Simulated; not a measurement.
The cost of calculations on Sn23O48

The system is a supercell of composition Sn23O48 with a charge of −2 per cell. A run at the HSE06 level (71 atoms, 1×1×1 shifted k mesh) took 61 s, on one NVIDIA GB200 GPU and 8 threads of an Arm Neoverse V2. Every run below took under five minutes.

Cell: 71 atoms, edges of 9.538, 9.538 and 9.636 Å, angles of 90°, 12.35 Å³ per atom. Single point with forces, populations and analysis of states, run with an electronic-structure code. Settings: plane waves to 420 eV with PAW; a 1×1×1 shifted k mesh; spin-polarised; symmetry off. HSE06 took 61 s on one NVIDIA GB200 GPU and 8 threads of an Arm Neoverse V2. Result: gap 0.72 eV, largest force 0.388 eV/Å, net moment 2.00 μB.

Starting cell: 71 atoms, edges of 9.538, 9.538 and 9.636 Å, angles of 90°, 12.35 Å³ per atom. Its atoms' positions may differ from those above. Relaxation of the atoms, run with an electronic-structure code. Further output: populations. Settings: plane waves to 420 eV with PAW; a 1×1×1 shifted k mesh; spin-polarised; symmetry off. PBEsol took 8.7 s on one NVIDIA GB200 GPU and 8 threads of an Arm Neoverse V2. Result: gap 0.12 eV, net moment 2.00 μB.

The HSE06 run was launched with:
    dft run in.yaml --threads 8 --pin off --max-ram 118750MiB --runs-dir r --events-out ev --progress --plain --backend cuda --devices 0, --max-vram 170GiB

Times are wall-clock times, each measured once on a host shared with other jobs, which makes it rough. Other jobs may have used the GPU too. The times of the program are those of a development build of December 2026. With spin, its times can include a search for a lower state. Gaps lie between the cell's highest filled and lowest empty level on the k mesh. The results hold for the settings shown, and need not be converged.
